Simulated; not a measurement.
# How long does HSE06 take for MgZnS2?

The system is a crystal of composition MgZnS2. A run at the HSE06 level (4 atoms, 6×6×4 k mesh) finished in 3.0 min, on 2 threads of an Arm Neoverse N1.

Cell: 4 atoms, space group P4/mmm, edges of 3.631, 3.631 and 5.134 Å, angles of 90°, 16.92 Å³ per atom. Single points with forces, stress and bands on a path, run with an electronic-structure code. Settings: no spin polarisation. Each run used 2 threads of an Arm Neoverse N1.

| Method | Basis | k mesh | Gap (eV) | Pressure (GPa) | Wall time | Notes |
| --- | --- | --- | --- | --- | --- | --- |
| PBE | PAW, 420 eV | 8×8×6 | none | 1.7 | 8.8 s |  |
| r²SCAN | PAW, 500 eV | 8×8×6 | 0.19 | 0.0 | 18 s | also fields on a grid |
| HSE06 | PAW, 420 eV | 6×6×4 | 0.80 | 0.1 | 3.0 min |  |

No ratio to PBE is drawn for r²SCAN or HSE06, since the runs differ in settings.

Starting cell: 4 atoms, space group P4/mmm, edges of 3.656, 3.656 and 5.169 Å, angles of 90°, 17.27 Å³ per atom. Relaxation of cell and atoms, computed with an electronic-structure code. Settings: plane waves to 500 eV with PAW; a 6×6×4 k mesh; no spin polarisation. r²SCAN took 24 s on 2 threads of an Arm Neoverse N1. Result: relaxed volume 16.92 Å³/atom, gap 0.19 eV.

The HSE06 run was launched with `dft run input.yaml --threads 2 --pin off --max-ram 2211MiB --backend cpu --events-out ev --progress --plain --runs-dir out`.

Each time is the wall time of a single run on a host shared with other jobs, which makes it rough. The program was a development build of December 2026, and later builds may differ in speed. Gaps are read on the k mesh, which can miss the band edges. Results belong to these settings; their convergence is not shown here.
